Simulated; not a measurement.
How long does B3LYP take for C4H9FOSi?

C4H9FOSi (SMILES C=C(F)OC(C)[SiH3]) has 16 atoms, and is taken here as neutral and with spin multiplicity 1. A geometry optimisation at the B3LYP-D4/6-31G level (85 basis functions) finished in 7.1 min, on 1 thread of an Intel Xeon at 2.5 GHz (Skylake/Cascade Lake). Every run below took under ten minutes.

Neighbour distances at the start include: Si–C 1.93 Å, C–F 1.32 Å, C–O 1.35 to 1.39 Å, C–C 1.34 to 1.55 Å. Geometry optimisations, computed with an electronic-structure code.

Method    Basis                   Energy (hartree)  Dipole (D)  Wall time  Hardware
BLYP-D4   6-31G* (127 functions)  −622.24069        1.27        51 s       2 threads, Intel Xeon Platinum 8488C (Sapphire Rapids)
B3LYP-D4  6-31G (85 functions)    −622.25703        1.44        7.1 min    1 thread, Intel Xeon at 2.5 GHz (Skylake/Cascade Lake)

No ratio is drawn from the two times, since the runs differ in hardware and settings.

The B3LYP-D4/6-31G run was launched with:
    dft run input.yaml --threads 1 --pin off --max-ram 2048MiB --backend cpu --events-out ev --progress --plain --runs-dir out

Each time is the wall time of a single run on a shared host, where other jobs can slow it. The times of the program are those of a development build of December 2026. Unless noted, its times include a search for a lower state from other starts. The results hold for the settings shown, and need not be converged.
